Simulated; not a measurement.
# How long does CCSD(T) take for SiH4O?

SiH4O has 6 atoms, and is taken here as neutral and with spin multiplicity 1. A run at the CCSD(T)/def2-TZVPP level (129 basis functions) took 4.6 s, on 2 threads of an Arm Neoverse V1.

Neighbour distances: Si–O 2.06 Å, Si–H 1.52 to 1.53 Å, O–H 0.96 Å. Single points, run with an electronic-structure code. Each one ran with 2 threads of an Arm Neoverse V1.

| Method | Basis | Energy (hartree) | Correlation energy (hartree) | HOMO–LUMO gap (eV) | Wall time | Notes |
| --- | --- | --- | --- | --- | --- | --- |
| BLYP-D4 | def2-TZVPP (129 functions) | −367.09314 | – | – | 0.86 s |  |
| PBE-D4 | def2-TZVPP (129 functions) | −366.87156 | – | – | 0.86 s |  |
| B97M-V | def2-TZVPP (129 functions) | −367.00794 | – | – | 3.5 s |  |
| r²SCAN-D4 | def2-TZVPP (129 functions) | −367.03516 | – | – | 1.7 s |  |
| B3LYP-D4 | def2-TZVPP (129 functions) | −367.13762 | – | – | 1.2 s |  |
| PBE0-D4 | def2-TZVPP (129 functions) | −366.90004 | – | 4.61 | 1.0 s |  |
| ωB97M-V | def2-TZVPP (129 functions) | −367.05220 | – | – | 3.6 s |  |
| PBE-QIDH | def2-TZVPP (129 functions) | −366.80120 | – | – | 1.7 s | 6 frozen orbitals |
| MP2 | def2-QZVPP (247 functions) | −366.52966 | −0.40935 | – | 4.4 s | 6 frozen orbitals |
| RPA@PBE | def2-TZVPP (129 functions) | −366.73391 | −0.65239 | – | 1.7 s | 6 frozen orbitals |
| CCSD(T) | def2-TZVPP (129 functions) | −366.52988 | −0.42205 | – | 4.6 s | 6 frozen orbitals |

With matching settings and hardware, PBE-QIDH/def2-TZVPP took about 0.48 times as long as B97M-V/def2-TZVPP, RPA@PBE/def2-TZVPP about 0.48 times and CCSD(T)/def2-TZVPP about 1.3 times. A ratio under one can come from fewer iterations or a quieter host. No ratio to B97M-V/def2-TZVPP is drawn for MP2/def2-QZVPP, since the runs differ in settings.

The CCSD(T)/def2-TZVPP run was launched with `dft run in.yaml --threads 2 --pin off --events-out ev --progress --plain --max-ram 4352MiB`.

Each time is the wall time of a single run on a host shared with other jobs, which makes it rough. The times of the program are those of a development build of December 2026. Unless noted, its times include a search for a lower state from other starts. The results hold for the settings shown, and need not be converged.
